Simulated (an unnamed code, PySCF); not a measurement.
# C3H12GeSi: results and run times by method

C3H12GeSi (SMILES C[CH](C)[GeH2][SiH3]) has 17 atoms, and is taken here as neutral and with spin multiplicity 1.

Neighbour distances include: Ge–Si 2.34 Å, Ge–C 2.00 Å, C–C 1.52 Å, Ge–H 1.52 Å. Single points, computed with the unnamed code. Each one ran with 4 threads of an Arm Neoverse V1.

| Method | Basis | Energy (hartree) | Wall time | Notes |
| --- | --- | --- | --- | --- |
| r²SCAN-D4 | def2-SVP (152 functions) | −2487.47796 | 2.4 s | no search from other starts |
| HF | STO-3G (54 functions) | −2456.61228 | 0.24 s |  |

No cost ratio is given, since the runs differ in settings.

Neighbour distances include: Ge–Si 2.34 Å, Ge–C 2.00 Å, C–C 1.52 Å, Ge–H 1.52 Å. TDDFT calculation with polarisability, computed with PySCF 2.14.0 (with in-house routines). Settings: def2-SVPD (218 functions); density fitting; PBE0 (6 singlets and 2 triplets). Result: lowest singlet excitation 6.82 eV, HOMO–LUMO gap 7.90 eV.

The r²SCAN-D4/def2-SVP run was launched with `dft run input.yaml --threads 4 --pin off --max-ram 7830MiB --events-out events.jsonl --progress --plain --runs-dir runs`.

Times are wall-clock times, each measured once on a shared host, where other jobs can slow it. The times of the unnamed code are those of a development build of December 2026. Unless noted, its times include a search for a lower state from other starts. The results hold for the settings shown, and need not be converged.
